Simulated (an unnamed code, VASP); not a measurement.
# ZrS2 at 6 levels of theory: results, times and hardware

The system is a sheet of composition ZrS2.

Cell: 3 atoms, edges of 3.620, 3.620 and 18.903 Å, angles of 90°, 90° and 120°. Single points with fields on a grid, computed with the unnamed code. Settings: no spin polarisation. Each run used 4 threads of an Intel Xeon Platinum 8259CL (Cascade Lake).

| Method | Basis | k mesh | Gap (eV) | Largest force (eV/Å) | Wall time | Notes |
| --- | --- | --- | --- | --- | --- | --- |
| PBEsol | PAW (an earlier set), 420 eV | 12×12×1 | 1.00 | 0.032 | 4.0 s | also forces |
| r²SCAN | PAW (an earlier set), 500 eV | 12×12×1 | 1.40 | 0.212 | 7.3 s | also forces |
| HSE06 | PAW (an earlier set), 420 eV | 6×6×1 | 1.87 | – | 20 s |  |
| PBE0 | PAW (an earlier set), 420 eV | 6×6×1 | 2.55 | – | 26 s |  |

No ratio to PBEsol is drawn for r²SCAN, HSE06 or PBE0, since the runs differ in settings.

Another structure of this composition: 3 atoms, edges of 3.691, 3.691 and 18.874 Å, angles of 90°, 90° and 120°. Single points, computed with VASP 6.6.1. Settings: no spin polarisation.

| Method | Basis | k mesh | Gap (eV) | Lowest direct exciton (eV) | Largest force (eV/Å) | Hardware | Notes |
| --- | --- | --- | --- | --- | --- | --- | --- |
| PBEsol | PAW (S, Zr_sv), 520 eV | 9×9×1 | 1.19 | – | 0.172 | 1 MPI rank, Intel Xeon 6975P-C (Granite Rapids) | also forces, stress and bands on a path |
| G₀W₀+BSE@PBE | PAW (S_GW, Zr_sv_GW), 320 eV | 10×10×1 | 2.54 | 2.51 | – | 4 MPI ranks, Intel Xeon 6975P-C (Granite Rapids) | 132 bands; screening to 80 eV; BSE over 1 filled and 1 empty bands; PRECFOCK = Fast in GW |

The 2.54 eV of G₀W₀+BSE@PBE is a quasiparticle gap; its starting point has 1.25 eV. The exciton of G₀W₀+BSE@PBE is to be compared with that run's direct quasiparticle gap of 3.16 eV.

Another structure of this composition, at the start: 3 atoms, edges of 3.670, 3.670 and 16.900 Å, angles of 90°, 90° and 120°. Relaxations of the atoms and part of the cell, computed with the unnamed code. Further output: fields on a grid. Settings: a 12×12×1 k mesh; no spin polarisation. Hardware for each run: 4 threads of an Intel Xeon 6975P-C (Granite Rapids).

| Method | Basis | Gap (eV) | Wall time |
| --- | --- | --- | --- |
| PBE | PAW (an earlier set), 420 eV | 1.20 | 7.8 s |
| r²SCAN | PAW (an earlier set), 500 eV | 1.58 | 21 s |

No ratio is drawn from the two times, since the runs differ in settings.

Each step of the G₀W₀+BSE@PBE run was launched with `mpirun -np 4 vasp_std > vasp.out`.

Times are wall-clock times, each measured once on a shared host, where other jobs can slow it. The times of the unnamed code are those of a development build of December 2026. Gaps are read on the k mesh, which can miss the band edges. The results hold for the settings shown, and need not be converged.
